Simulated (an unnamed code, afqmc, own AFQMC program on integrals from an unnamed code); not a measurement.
# What PBE and CCSD(T) cost for AlGeH2

AlGeH2 has 4 atoms, and is taken here as neutral and with spin multiplicity 4, which need not be its ground state. A run at the CCSD(T)/def2-QZVPPD level (237 basis functions) finished in 32 s in the unnamed code, on one NVIDIA H100 GPU and 1 thread of an AMD EPYC 7R13 (Zen 3).

Neighbour distances: Al–Ge 2.43 Å, Ge–H 1.68 Å. Single points, run with the unnamed code. Settings: unrestricted.

| Method | Basis | Energy (hartree) | Correlation energy (hartree) | Wall time | Hardware | Notes |
| --- | --- | --- | --- | --- | --- | --- |
| PBE | cc-pVDZ (55 functions) | −2319.97847 | – | 9.5 s | 1 thread, AMD EPYC 7B13 (Zen 3) |  |
| B97M-V | cc-pVDZ (55 functions) | −2319.97353 | – | 35 s | 1 thread, AMD EPYC 7B13 (Zen 3) |  |
| r²SCAN | cc-pVDZ (55 functions) | −2320.39457 | – | 28 s | 1 thread, Arm Neoverse V1 |  |
| HF | cc-pVDZ (55 functions) | −2318.26435 | – | 3.0 s | 1 thread, AMD EPYC 7B13 (Zen 3) |  |
| B3LYP | cc-pVDZ (55 functions) | −2320.49174 | – | 8.5 s | 1 thread, AMD EPYC 7B13 (Zen 3) |  |
| PBE0 | cc-pVDZ (55 functions) | −2320.05449 | – | 10 s | 1 thread, Arm Neoverse V1 |  |
| ωB97M-V | cc-pVDZ (55 functions) | −2320.27740 | – | 45 s | 1 thread, Arm Neoverse V1 |  |
| PBE-QIDH | cc-pVDZ (55 functions) | −2319.56482 | – | 7.5 s | 1 thread, AMD EPYC 7B13 (Zen 3) | 19 frozen orbitals |
| MP2 | cc-pVDZ (55 functions) | −2318.40104 | −0.13669 | 6.0 s | 1 thread, AMD EPYC 7B13 (Zen 3) | 14 frozen orbitals; also forces |
| RPA@PBE | cc-pVDZ (55 functions) | −2318.50215 | −0.27012 | 14 s | 1 thread, AMD EPYC 7B13 (Zen 3) | 19 frozen orbitals |
| CCSD(T) | cc-pVDZ (55 functions) | −2318.41867 | −0.15432 | 26 s | 1 thread, AMD EPYC 7B13 (Zen 3) | 19 frozen orbitals; also forces |
| CCSD(T) | def2-QZVPPD (237 functions) | −2318.54429 | −0.19023 | 32 s | 1 × NVIDIA H100 + 1 thread, AMD EPYC 7R13 (Zen 3) | 19 frozen orbitals |
| CCSDT(Q) | cc-pVDZ (55 functions) | −2318.42060 | −0.15624 | 42 s | 1 thread, AMD EPYC 7B13 (Zen 3) | 19 frozen orbitals |

No ratio to PBE/cc-pVDZ is drawn for the higher levels, because of different hardware or settings or searches for a lower state. CCSDT(Q)/cc-pVDZ lies 1.93 millihartree below CCSD(T)/cc-pVDZ. The T1 diagnostic reaches 0.047, so coupled cluster is less dependable here than usual.

The geometry is the same as above. Single points, computed with afqmc (an in-house AFQMC program). Settings: unrestricted; 9 correlated electrons; integrals made beforehand.

| Method | Basis | Energy (hartree) | Hardware | Notes |
| --- | --- | --- | --- | --- |
| AFQMC/CISD | cc-pVDZ (55 functions) | −2318.42004 | 1 thread, Arm Neoverse V1 | phaseless, with the CISD trial state; statistical error 0.36 millihartree |
| AFQMC/CISD | aug-cc-pVDZ (81 functions) | −2318.42964 | 1 × NVIDIA H100 + 2 threads, AMD EPYC 7R13 (Zen 3) | phaseless, with the CISD trial state; statistical error 0.16 millihartree |

The CCSD(T)/def2-QZVPPD run was launched with `dft run in.yaml --threads 1 --pin off --events-out ev --progress --plain --max-ram 24576MiB --backend cuda --devices 0, --max-vram 18GiB`.

Each time is the wall time of a single run on a shared host, where other jobs can slow it. Other jobs may have used the GPU too. The times of the unnamed code are those of a development build of December 2026. Unless noted, its times include a search for a lower state from other starts. Results belong to these settings; their convergence is not shown here.
